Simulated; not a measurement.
The cost of calculations on Al16BN15

The system is a supercell of composition Al16BN15 with a charge of −1 per cell. A run at the HSE06 level (32 atoms, 1×1×1 shifted k mesh) needed 39 s, on one NVIDIA H100 GPU and 2 threads of an AMD EPYC 7R13 (Zen 3), building on an earlier run. Every run below took under a minute.

Cell: 32 atoms, edges of 6.260, 6.260 and 10.036 Å, angles of 90°, 90° and 120°, 10.65 Å³ per atom. Single points with forces, computed with an electronic-structure code. Settings: a 1×1×1 shifted k mesh; spin-polarised; total moment held. Each run used one NVIDIA H100 GPU and 2 threads of an AMD EPYC 7R13 (Zen 3).

Method  Basis        Gap (eV)  Largest force (eV/Å)  Net moment (μB)  Wall time  Notes
PBE     PAW, 550 eV  0.79      0.025                 1.00             22 s
r²SCAN  PAW, 500 eV  1.35      0.080                 1.00             26 s
HSE06   PAW, 420 eV  1.98      0.143                 1.00             39 s       started from an earlier run; also populations, field gradients and analysis of states

No ratio to PBE is drawn for r²SCAN or HSE06, since the runs differ in settings.

Each time is the wall time of a single run on a host shared with other jobs, which makes it rough. Other jobs may have used the GPU too. The times of the program are those of a development build of December 2026. With spin, its times can include a search for a lower state. Gaps lie between the cell's highest filled and lowest empty level on the k mesh. The 1×1×1 mesh is coarse, and a denser one would cost more. Results belong to these settings; their convergence is not shown here.
